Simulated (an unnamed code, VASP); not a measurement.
# MgF3: results and run times by method

The system is a crystal of composition MgF3. A run at the r²SCAN level (4 atoms, 9×9×9 k mesh) needed 95 s in VASP, with 1 MPI rank on an AMD EPYC 7R13 (Zen 3).

Starting cell: 4 atoms, space group Pm-3m, edges of 3.591 Å, angles of 90°, 11.57 Å³ per atom. Relaxation of cell and atoms, run with the unnamed code. Further output: populations. Settings: plane waves to 420 eV with PAW; a 6×6×6 k mesh; spin-polarised; PBE. Result: relaxed volume 9.85 Å³/atom, no gap, net moment 1.00 μB.

Another cell: 4 atoms, space group Pm-3m, edges of 3.829 Å, angles of 90°, 14.03 Å³ per atom. Single point, run with VASP 6.6.1. Settings: plane waves to 660 eV with PAW (F, Mg); a 9×9×9 k mesh; no spin polarisation. r²SCAN took 95 s with 1 MPI rank on an AMD EPYC 7R13 (Zen 3). Result: no gap, pressure 2.7 GPa.

The time of r²SCAN includes a first step with PBE, which took 18 s.

Each step of the r²SCAN run was launched with `mpirun -np 1 vasp_std > vasp.out`.

Times are wall-clock times, each measured once on a shared host, where other jobs can slow it. The results hold for the settings shown, and need not be converged.
